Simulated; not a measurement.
# What PBE and PBE0 cost for Si2NH9O2

Si2NH9O2 has 14 atoms, and is taken here as neutral and with spin multiplicity 1. A geometry optimisation at the PBE0-D4/def2-SVP level (123 basis functions) took 73 s, on 4 threads of an Arm Neoverse V1.

Neighbour distances at the start include: Si–O 1.66 to 1.68 Å, Si–N 1.72 Å, Si–H 1.48 to 1.50 Å, O–H 0.97 to 0.98 Å. No bond of normal length joins Si2NH7O and H2O, which come within 2.21 Å. Geometry optimisation, run with an electronic-structure code. Settings: def2-SVP (123 functions). PBE0-D4 took 73 s on 4 threads of an Arm Neoverse V1. Result: energy −788.88560 hartree, dipole 2.62 D.

Neighbour distances at the start include: Si–O 1.67 to 1.74 Å, Si–N 1.73 Å, Si–H 1.49 to 1.51 Å, O–H 0.97 to 0.98 Å. No bond of normal length joins Si2NH7O and H2O, which come within 2.27 Å. Geometry optimisation, computed with an electronic-structure code. Settings: def2-SVP (123 functions); unrestricted. PBE took 83 s on 4 threads of an Arm Neoverse N1. Result: energy −788.80158 hartree, dipole 2.90 D.

The PBE0-D4 run was launched with `dft run input.yaml --threads 4 --pin off --max-ram 5120MiB --backend cpu --events-out ev --progress --plain --runs-dir out`.

Each time is the wall time of a single run on a shared host, where other jobs can slow it. The program was a development build of December 2026, and later builds may differ in speed. Unless noted, its times include a search for a lower state from other starts. The results hold for the settings shown, and need not be converged.
